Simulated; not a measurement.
# CH7B2In at 2 levels of theory: results, times and hardware

CH7B2In has 11 atoms, and is taken here as neutral and with spin multiplicity 3, which need not be its ground state. A run at the r²SCAN50/def2-TZVPD level (230 basis functions) took 24 s, on 4 threads of an Arm Neoverse V2. Every run below took under a minute.

Neighbour distances include: In–C 2.30 Å, In–B 2.50 Å, B–C 1.49 Å, B–B 1.66 Å. Single points, run with an electronic-structure code. Settings: unrestricted; core potential. Hardware for each run: 4 threads of an Arm Neoverse V2.
- B97M-V (def2-mTZVPP, 128 functions): 16 s; energy −281.99449 hartree
- r²SCAN50 (def2-TZVPD, 230 functions): 24 s; energy −281.90608 hartree

No cost ratio is given, since the runs differ in settings.

The r²SCAN50/def2-TZVPD run was launched with `dft run in.yaml --threads 4 --pin off --events-out ev --progress --plain --max-ram 10444MiB`.

Times are wall-clock times, each measured once on a shared host, where other jobs can slow it. The times of the program are those of a development build of December 2026. Unless noted, its times include a search for a lower state from other starts. Results belong to these settings; their convergence is not shown here.
